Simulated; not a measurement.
# What PBE and B3LYP cost for C4H9AlO2

C4H9AlO2 has 16 atoms, and is taken here with a charge of +1 and with spin multiplicity 2. A run at the B3LYP-D4/def2-TZVP level (277 basis functions) needed 12 s, on 4 threads of an Arm Neoverse V2, building on an earlier run. Every run below took under a minute.

Neighbour distances include: Al–O 1.96 Å, Al–C 1.96 to 2.30 Å, C–O 1.29 Å, C–C 1.50 Å. Single points, run with an electronic-structure code. Settings: def2-TZVP (277 functions); unrestricted; no search from other starts. Hardware for each run: 4 threads of an Arm Neoverse V2.
- PBE-D4 (started from an earlier run): 7.5 s; energy −550.12982 hartree
- B3LYP-D4 (started from an earlier run): 12 s; energy −550.66972 hartree
- PBE0-D4: 11 s; energy −550.16162 hartree

No ratio to PBE-D4 is drawn for B3LYP-D4 or PBE0-D4, because of different settings or a start from an earlier run.

The B3LYP-D4 run was launched with `dft run in.yaml --threads 4 --pin off --events-out ev --progress --plain --max-ram 4787MiB`.

Each time is the wall time of a single run on a shared host, where other jobs can slow it. The times of the program are those of a development build of December 2026. The results hold for the settings shown, and need not be converged.
